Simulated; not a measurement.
CH4AlF2N: results and run times by method

CH4AlF2N has 9 atoms, and is taken here as neutral and with spin multiplicity 1. A run at the r²SCAN-D4/def2-SVP level (94 basis functions) finished in 6.6 s, on 1 thread of an AMD EPYC (Zen 3). Every run below took under ten seconds.

Neighbour distances include: Al–F 1.65 to 1.66 Å, Al–N 2.04 Å, C–N 1.14 Å, Al–H 1.52 Å. No bond of normal length joins CH2AlF2N, H and H, which come within 0.80 Å. Single points, run with an electronic-structure code. Each run used 1 thread of an AMD EPYC (Zen 3).

Method     Basis                    Energy (hartree)  HOMO–LUMO gap (eV)  Wall time  Notes
r²SCAN-D4  def2-SVP (94 functions)  −536.99265        4.47                6.6 s      no search from other starts
HF         STO-3G (33 functions)    −528.54666        –                   1.2 s

No cost ratio is given, since the runs differ in settings.

The r²SCAN-D4/def2-SVP run was launched with:
    dft run input.yaml --threads 1 --pin off --max-ram 2610MiB --events-out events.jsonl --progress --plain --runs-dir runs

Each time is the wall time of a single run on a host shared with other jobs, which makes it rough. The program was a development build of December 2026, and later builds may differ in speed. Unless noted, its times include a search for a lower state from other starts. The results hold for the settings shown, and need not be converged.
